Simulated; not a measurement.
# What HF and r²SCAN cost for C2H5ClZn

C2H5ClZn has 9 atoms, and is taken here as neutral and with spin multiplicity 1. A run at the r²SCAN-D4/def2-SVP level (102 basis functions) finished in 2.2 s, on 2 threads of an Intel Xeon at 2.7 GHz. Every run below took under ten seconds.

Neighbour distances include: Zn–Cl 2.57 Å, Zn–C 2.03 Å, C–Cl 1.80 Å, C–C 1.52 Å. Single points, run with an electronic-structure code. Each run used 2 threads of an Intel Xeon at 2.7 GHz.

| Method | Basis | Energy (hartree) | Wall time | Notes |
| --- | --- | --- | --- | --- |
| r²SCAN-D4 | def2-SVP (102 functions) | −2318.23793 | 2.2 s | no search from other starts |
| HF | STO-3G (42 functions) | −2289.45079 | 2.3 s |  |

No cost ratio is given, since the runs differ in settings.

The r²SCAN-D4/def2-SVP run was launched with `dft run input.yaml --threads 2 --pin off --max-ram 4350MiB --events-out events.jsonl --progress --plain --runs-dir runs`.

Each time is the wall time of a single run on a shared host, where other jobs can slow it. The program was a development build of December 2026, and later builds may differ in speed. Unless noted, its times include a search for a lower state from other starts. Results belong to these settings; their convergence is not shown here.
